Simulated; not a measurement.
What PBE and B3LYP cost for C4H8N2O

C4H8N2O (SMILES Cc1ncc[nH]1.O) has 15 atoms, and is taken here as neutral and with spin multiplicity 1. A geometry optimisation at the B3LYP-D4/def2-TZVP level (265 basis functions) finished in 75 s, on 4 threads of an Arm Neoverse V1.

Neighbour distances at the start include: C–N 1.33 to 1.38 Å, C–C 1.38 to 1.49 Å, O–H 0.97 to 1.00 Å, N–H 1.02 Å. No bond of normal length joins C4H6N2 and H2O, which come within 1.86 Å. Geometry optimisations, run with an electronic-structure code.

Method     Basis                      Energy (hartree)  Dipole (D)  Wall time  Hardware
PBE-D4     def2-SVP (138 functions)   −341.32946        5.18        14 s       4 threads, Intel Xeon Platinum 8259CL (Cascade Lake)
r²SCAN-D4  def2-TZVP (265 functions)  −341.92549        4.99        71 s       4 threads, Arm Neoverse V1
HF         6-31G* (121 functions)     −339.88111        5.23        27 s       4 threads, Intel Xeon Platinum 8259CL (Cascade Lake)
B3LYP-D4   def2-TZVP (265 functions)  −342.13799        5.00        75 s       4 threads, Arm Neoverse V1
PBE0-D4    def2-TZVP (265 functions)  −341.73097        5.02        72 s       4 threads, Intel Xeon Platinum 8259CL (Cascade Lake)

No ratio to PBE-D4/def2-SVP is drawn for r²SCAN-D4/def2-TZVP, B3LYP-D4/def2-TZVP or PBE0-D4/def2-TZVP, since the runs differ in hardware or settings.

The B3LYP-D4/def2-TZVP run was launched with:
    dft run input.yaml --threads 4 --pin off --max-ram 10240MiB --backend cpu --events-out ev --progress --plain --runs-dir out

Times are wall-clock times, each measured once on a host shared with other jobs, which makes it rough. The times of the program are those of a development build of December 2026. Unless noted, its times include a search for a lower state from other starts. Results belong to these settings; their convergence is not shown here.
